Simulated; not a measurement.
# What PBE and r²SCAN cost for Y2Hf6O15

The system is a periodic cell of composition Y2Hf6O15. A relaxation of cell and atoms at the r²SCAN level (23 atoms, 2×4×4 k mesh) finished in 3.8 min, on 8 threads of an Intel Xeon Platinum 8488C (Sapphire Rapids). Every run below took under five minutes.

Starting cell: 23 atoms, space group P1, edges of 10.188, 5.151 and 5.276 Å, angles of 90°, 99.6° and 90°, 11.87 Å³ per atom. Relaxations of cell and atoms, computed with an electronic-structure code. Settings: a 2×4×4 k mesh; no spin polarisation.

| Method | Basis | Relaxed volume (Å³/atom) | Gap (eV) | Wall time | Hardware |
| --- | --- | --- | --- | --- | --- |
| PBE | PAW (an earlier set), 420 eV | 12.90 | 3.17 | 3.2 min | 10 threads, Intel Xeon at 2.6 GHz (Ice Lake) |
| PBEsol | PAW (an earlier set), 420 eV | 12.46 | 3.05 | 2.4 min | 10 threads, Intel Xeon at 2.6 GHz (Ice Lake) |
| r²SCAN | PAW (an earlier set), 500 eV | 12.61 | 3.48 | 3.8 min | 8 threads, Intel Xeon Platinum 8488C (Sapphire Rapids) |

No ratio to PBE is drawn for r²SCAN, since the runs differ in hardware and settings.

The r²SCAN run was launched with `dft run input.yaml --threads 8 --pin off --max-ram 24576MiB --backend cpu --events-out ev --progress --plain --runs-dir out`.

Times are wall-clock times, each measured once on a host shared with other jobs, which makes it rough. The program was a development build of December 2026, and later builds may differ in speed. Gaps are read on the k mesh, which can miss the band edges. The results hold for the settings shown, and need not be converged.
